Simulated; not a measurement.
C5H7PSSi at 3 levels of theory: results, times and hardware

C5H7PSSi (SMILES [SiH3]c1pcccc1S) has 15 atoms, and is taken here as neutral and with spin multiplicity 1. A run at the CCSD(T)/def2-SVP level (159 basis functions) took 1.8 min, on 2 threads of an Intel Xeon at 2.5 GHz (Skylake/Cascade Lake). Every run below took under five minutes.

Neighbour distances include: C–S 1.78 Å, C–P 1.75 to 1.76 Å, Si–C 1.89 Å, C–C 1.40 to 1.42 Å. Single points, run with an electronic-structure code. Each one ran with 2 threads of an Intel Xeon at 2.5 GHz (Skylake/Cascade Lake).

Method   Basis                       Energy (hartree)  Correlation energy (hartree)  Wall time  Notes
MP2      def2-TZVPP (379 functions)  −1221.93230       −1.24494                      80 s       20 frozen orbitals
CCSD(T)  def2-SVP (159 functions)    −1221.23852       −1.11820                      1.8 min    20 frozen orbitals

No cost ratio is given, since the runs differ in settings.

Another geometry was used too. Neighbour distances include: C–S 1.78 Å, C–P 1.73 to 1.74 Å, Si–C 1.89 Å, C–C 1.38 to 1.39 Å. Single point, run with an electronic-structure code. Settings: def2-SVP (159 functions); no search from other starts. r²SCAN-D4 took 8.7 s on 2 threads of an Intel Xeon at 2.5 GHz (Skylake/Cascade Lake). Result: energy −1223.11089 hartree, HOMO–LUMO gap 3.54 eV.

The CCSD(T)/def2-SVP run was launched with:
    dft run input.yaml --threads 2 --pin off --max-ram 5220MiB --events-out events.jsonl --progress --plain --runs-dir runs

Each time is the wall time of a single run on a host shared with other jobs, which makes it rough. The program was a development build of December 2026, and later builds may differ in speed. Unless noted, its times include a search for a lower state from other starts. Results belong to these settings; their convergence is not shown here.
